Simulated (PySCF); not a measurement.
# Timings for C5H15NP2: KT3 and PBE0

C5H15NP2 (SMILES CCN(C)P(C)CP) has 23 atoms, and is taken here as neutral and with spin multiplicity 1. An NMR calculation at the PBE0/pcSseg-1 level (225 basis functions) took 43 s in PySCF, on 1 thread of an Arm Neoverse V1. Every run below took under five minutes.

Neighbour distances include: P–N 1.76 Å, C–P 1.84 to 1.87 Å, C–N 1.45 Å, C–C 1.53 Å. NMR calculations, computed with PySCF 2.14.0 (with in-house routines). Settings: pcSseg-1 (225 functions); density fitting. Each run used 1 thread of an Arm Neoverse V1.
- KT3: 67 s; mean C shielding 153.1 ppm, mean H shielding 29.31 ppm, HOMO–LUMO gap 4.12 eV
- PBE0 (continuum solvent, chloroform): 43 s; mean C shielding 156.6 ppm, mean H shielding 29.24 ppm, HOMO–LUMO gap 6.15 eV

No ratio is drawn from the two times, since the runs differ in settings.

Each time is the wall time of a single run on a host shared with other jobs, which makes it rough. The results hold for the settings shown, and need not be converged.
